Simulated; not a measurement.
# C7H8O2S: results and run times by method

C7H8O2S (SMILES COC(=O)Cc1ccsc1) has 18 atoms, and is taken here as neutral and with spin multiplicity 1. A run at the B3LYP-D4/def2-TZVPP level (433 basis functions) finished in 5.8 s, on 8 threads of an Intel Xeon Platinum 8259CL (Cascade Lake). Every run below took under a minute.

Neighbour distances: C–S 1.70 to 1.71 Å, C–O 1.20 to 1.42 Å, C–C 1.36 to 1.51 Å, C–H 1.08 to 1.09 Å. Single points, computed with an electronic-structure code. Settings: def2-TZVPP (433 functions). Each one ran with 8 threads of an Intel Xeon Platinum 8259CL (Cascade Lake).
- LDA: 2.8 s; energy −815.45595 hartree
- PBE-D4: 3.4 s; energy −819.72371 hartree
- r²SCAN-D4: 5.5 s; energy −820.13041 hartree
- B3LYP-D4: 5.8 s; energy −820.42989 hartree
- PBE0-D4: 5.9 s; energy −819.77477 hartree
- ωB97M-V: 13 s; energy −820.20867 hartree

On like hardware and at like settings, r²SCAN-D4 took about 1.6 times as long as PBE-D4, and ωB97M-V about 3.8 times.

The B3LYP-D4 run was launched with `dft run input.yaml --threads 8 --pin off --max-ram 22528MiB --backend cpu --events-out ev --progress --plain --runs-dir out`.

Times are wall-clock times, each measured once on a host shared with other jobs, which makes it rough. The times of the program are those of a development build of December 2026. Unless noted, its times include a search for a lower state from other starts. Results belong to these settings; their convergence is not shown here.
